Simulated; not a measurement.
# What r²SCAN and CCSD(T) cost for GaSiNH6Cl

GaSiNH6Cl (SMILES [SiH3][NH2+][GaH][Cl]) has 10 atoms, and is taken here with a charge of +1 and with spin multiplicity 1. A run at the CCSD(T)/def2-SVP level (112 basis functions) needed 7.5 s, on 2 threads of an Intel Xeon Platinum 8488C (Sapphire Rapids).

Neighbour distances include: Ga–Cl 2.11 Å, Ga–N 2.03 Å, Si–N 1.89 Å, Ga–H 1.54 Å. Single points, run with an electronic-structure code. Each run used 2 threads of an Intel Xeon Platinum 8488C (Sapphire Rapids).
- MP2 (def2-TZVPP, 247 functions; 20 frozen orbitals): 5.7 s; energy −2730.28621 hartree, correlation energy −0.74627 hartree
- CCSD(T) (def2-SVP, 112 functions; 20 frozen orbitals): 7.5 s; energy −2729.63435 hartree, correlation energy −0.67139 hartree

No cost ratio is given, since the runs differ in settings.

Another geometry was used too. Neighbour distances include: Ga–Cl 2.05 Å, Ga–N 2.10 Å, Si–N 1.86 Å, Ga–H 1.54 Å. Single point, computed with an electronic-structure code. Settings: def2-SVP (112 functions); no search from other starts. r²SCAN-D4 took 1.6 s on 2 threads of an Intel Xeon Platinum 8488C (Sapphire Rapids). Result: energy −2732.11329 hartree, HOMO–LUMO gap 5.83 eV.

The CCSD(T)/def2-SVP run was launched with `dft run input.yaml --threads 2 --pin off --max-ram 4350MiB --events-out events.jsonl --progress --plain --runs-dir runs`.

Each time is the wall time of a single run on a host shared with other jobs, which makes it rough. The program was a development build of December 2026, and later builds may differ in speed. Unless noted, its times include a search for a lower state from other starts. Results belong to these settings; their convergence is not shown here.
